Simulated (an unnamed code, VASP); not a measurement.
# How long does r²SCAN take for Ta9Cu?

The system is a slab of composition Ta9Cu. A relaxation of the atoms at the r²SCAN level (10 atoms, 12×8×1 k mesh) took 5.4 min in the unnamed code, on 4 threads of an Intel Xeon Platinum 8259CL (Cascade Lake).

Starting cell: 10 atoms, edges of 3.305, 4.674 and 21.348 Å, angles of 90°. Relaxation of the atoms, computed with the unnamed code. Settings: plane waves to 500 eV with PAW (an earlier set); a 12×8×1 k mesh; no spin polarisation. r²SCAN took 5.4 min on 4 threads of an Intel Xeon Platinum 8259CL (Cascade Lake). Result: no gap.

Another structure of this composition: 10 atoms, edges of 3.319, 4.694 and 21.387 Å, angles of 90°. Single point with forces and stress, computed with VASP 6.6.1. Settings: plane waves to 520 eV with PAW (Cu, Ta_pv); a 10×8×1 k mesh; no spin polarisation; PBE. Result: no gap, largest force 0.014 eV/Å.

The r²SCAN run was launched with `dft run input.yaml --threads 4 --pin off --max-ram 10240MiB --backend cpu --events-out ev --progress --plain --runs-dir out`.

Times are wall-clock times, each measured once on a host shared with other jobs, which makes it rough. The unnamed code was a development build of December 2026, and later builds may differ in speed. Results belong to these settings; their convergence is not shown here.
